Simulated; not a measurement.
# Ti3H3: results and run times by method

Ti3H3 has 6 atoms, and is taken here as neutral and with spin multiplicity 2. A run at the PBE0-D4/def2-TZVP level (153 basis functions) finished in 18 s, on 4 threads of an Arm Neoverse V2, building on an earlier run. Every run below took under five minutes.

Neighbour distances: Ti–Ti 2.21 to 2.53 Å, Ti–H 1.90 to 1.96 Å. Single points, computed with an electronic-structure code. Settings: def2-TZVP (153 functions); unrestricted; no search from other starts; started from an earlier run. Hardware for each run: 4 threads of an Arm Neoverse V2.

| Method | Energy (hartree) | Dipole (D) | Wall time | Notes |
| --- | --- | --- | --- | --- |
| BLYP-D4 | −2550.14900 | – | 7.5 s |  |
| PBE-D4 | −2549.40207 | 0.71 | 7.5 s | also forces |
| B97M-V | −2549.40100 | – | 73 s |  |
| r²SCAN-D4 | −2549.94746 | – | 37 s |  |
| PBE0-D4 | −2549.40696 | – | 18 s |  |

No ratio to PBE-D4 is drawn for B97M-V, r²SCAN-D4 or PBE0-D4, since the runs differ in settings. ⟨S²⟩ of the unrestricted determinant reaches 2.95, against 0.75 for a pure spin state.

The PBE0-D4 run was launched with `dft run in.yaml --threads 4 --pin off --events-out ev --progress --plain --max-ram 3916MiB`.

Times are wall-clock times, each measured once on a host shared with other jobs, which makes it rough. The times of the program are those of a development build of December 2026. Results belong to these settings; their convergence is not shown here.
